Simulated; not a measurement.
# What PBE and CCSD(T) cost for CH6NSi

CH6NSi has 9 atoms, and is taken here with a charge of +1 and with spin multiplicity 1. A run at the CCSD(T)/def2-TZVPP level (188 basis functions) took 27 s, on 2 threads of an Arm Neoverse V2.

Neighbour distances: Si–N 2.00 Å, Si–C 1.85 Å, N–H 1.02 Å, C–H 1.09 to 1.10 Å. Single points, run with an electronic-structure code. Settings: def2-TZVPP (188 functions). Hardware for each run: 2 threads of an Arm Neoverse V2.
- PBE-D4: 1.8 s; energy −385.46646 hartree
- r²SCAN-D4: 3.5 s; energy −385.65013 hartree
- B3LYP-D4: 2.4 s; energy −385.77417 hartree
- PBE0-D4: 2.4 s; energy −385.50408 hartree, HOMO–LUMO gap 4.43 eV
- ωB97M-V: 8.0 s; energy −385.66990 hartree
- CCSD(T) (7 frozen orbitals): 27 s; energy −385.09719 hartree, correlation energy −0.55132 hartree

On like hardware and at like settings, r²SCAN-D4 took about 2.0 times as long as PBE-D4, ωB97M-V about 4.6 times and CCSD(T) about 15 times.

The CCSD(T) run was launched with `dft run in.yaml --threads 2 --pin off --events-out ev --progress --plain --max-ram 4352MiB`.

Each time is the wall time of a single run on a host shared with other jobs, which makes it rough. The times of the program are those of a development build of December 2026. Unless noted, its times include a search for a lower state from other starts. The results hold for the settings shown, and need not be converged.
